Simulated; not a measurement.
# Timings for SiNH4OClF: r²SCAN, CCSD(T) and more

SiNH4OClF (SMILES [NH3+][Si](O)(F)Cl) has 9 atoms, and is taken here with a charge of +1 and with spin multiplicity 1. A run at the CCSD(T)/def2-SVP level (98 basis functions) finished in 6.6 s, on 1 thread of an Intel Xeon 6975P-C (Granite Rapids). Every run below took under ten seconds.

Neighbour distances include: Si–Cl 2.00 Å, Si–F 1.59 Å, Si–O 1.60 Å, Si–N 1.88 Å. Single points, run with an electronic-structure code. Each one ran with 1 thread of an Intel Xeon 6975P-C (Granite Rapids).

| Method | Basis | Energy (hartree) | Correlation energy (hartree) | HOMO–LUMO gap (eV) | Wall time | Notes |
| --- | --- | --- | --- | --- | --- | --- |
| PBE0 | def2-TZVPD (242 functions) | −981.48789 | – | 9.27 | 9.6 s | also forces |
| MP2 | def2-TZVPP (233 functions) | −980.62706 | −1.00261 | – | 5.7 s | 13 frozen orbitals |
| CCSD(T) | def2-SVP (98 functions) | −979.87222 | −0.81879 | – | 6.6 s | 13 frozen orbitals |

No ratio to PBE0/def2-TZVPD is drawn for MP2/def2-TZVPP or CCSD(T)/def2-SVP, since the runs differ in settings.

Another geometry was used too. Neighbour distances include: Si–Cl 1.95 Å, Si–F 1.59 Å, Si–O 1.58 Å, Si–N 1.90 Å. Single point, run with an electronic-structure code. Settings: def2-SVP (98 functions); no search from other starts. r²SCAN-D4 took 1.6 s on 1 thread of an Intel Xeon 6975P-C (Granite Rapids). Result: energy −981.27328 hartree, HOMO–LUMO gap 8.49 eV.

The CCSD(T)/def2-SVP run was launched with `dft run input.yaml --threads 1 --pin off --max-ram 2610MiB --events-out events.jsonl --progress --plain --runs-dir runs`.

Each time is the wall time of a single run on a host shared with other jobs, which makes it rough. The times of the program are those of a development build of December 2026. Unless noted, its times include a search for a lower state from other starts. The results hold for the settings shown, and need not be converged.
